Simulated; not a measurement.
# What PBE and r²SCAN cost for BaBiO2I

The system is a crystal of composition BaBiO2I. A run at the r²SCAN level (10 atoms, 3×3×3 k mesh) finished in 16 s, on 1 thread of an Intel Xeon Platinum 8488C (Sapphire Rapids). Every run below took under ten minutes.

Starting cell: 10 atoms, space group Cmcm, edges of 6.050, 7.636 and 5.822 Å, angles of 90°, 90° and 66.7°, 24.70 Å³ per atom. Relaxation of the atoms, run with an electronic-structure code. Further output: DOS, Bader charges, populations and fields on a grid. Settings: plane waves to 420 eV with PAW; a 5×5×4 k mesh; no spin polarisation; started from an earlier run. PBE took 5.1 min on 2 threads of an AMD EPYC 7571. Result: gap 3.02 eV.

Another cell: 10 atoms, space group Cmcm, edges of 6.005, 7.580 and 5.779 Å, angles of 90°, 90° and 66.7°, 24.15 Å³ per atom. Single point with forces and stress, computed with an electronic-structure code. Settings: plane waves to 500 eV with PAW; a 3×3×3 k mesh; no spin polarisation. r²SCAN took 16 s on 1 thread of an Intel Xeon Platinum 8488C (Sapphire Rapids). Result: gap 3.28 eV, pressure 1.7 GPa, largest force 2.250 eV/Å.

The forces show that the atoms are well away from equilibrium.

The r²SCAN run was launched with `dft run input.yaml --threads 1 --pin off --max-ram 2560MiB --backend cpu --events-out ev --progress --plain --runs-dir out`.

Times are wall-clock times, each measured once on a host shared with other jobs, which makes it rough. The program was a development build of December 2026, and later builds may differ in speed. Gaps are read on the k mesh, which can miss the band edges. Results belong to these settings; their convergence is not shown here.
